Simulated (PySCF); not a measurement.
# C3H6O2S at 2 levels of theory: results, times and hardware

C3H6O2S (SMILES O=S1CCOC1) has 12 atoms, and is taken here as neutral and with spin multiplicity 1. An NMR calculation at the B3LYP/pcSseg-1 level (139 basis functions) took 14 s in PySCF, on 1 thread of an Intel Xeon Platinum 8488C (Sapphire Rapids).

Neighbour distances include: S–O 1.46 Å, C–S 1.86 to 1.89 Å, C–O 1.38 to 1.41 Å, C–C 1.52 Å. NMR calculations, run with PySCF 2.14.0 (with in-house routines). Settings: pcSseg-1 (139 functions); density fitting. Each one ran with 1 thread of an Intel Xeon Platinum 8488C (Sapphire Rapids).

| Method | Mean C shielding (ppm) | Mean H shielding (ppm) | HOMO–LUMO gap (eV) | Wall time |
| --- | --- | --- | --- | --- |
| BP86 | 99.1 | 27.73 | 4.91 | 27 s |
| B3LYP | 100.1 | 27.94 | 6.76 | 14 s |

On like hardware and at like settings, B3LYP took about 0.51 times as long as BP86. A ratio under one can come from fewer iterations or a quieter host.

Times are wall-clock times, each measured once on a host shared with other jobs, which makes it rough. The results hold for the settings shown, and need not be converged.
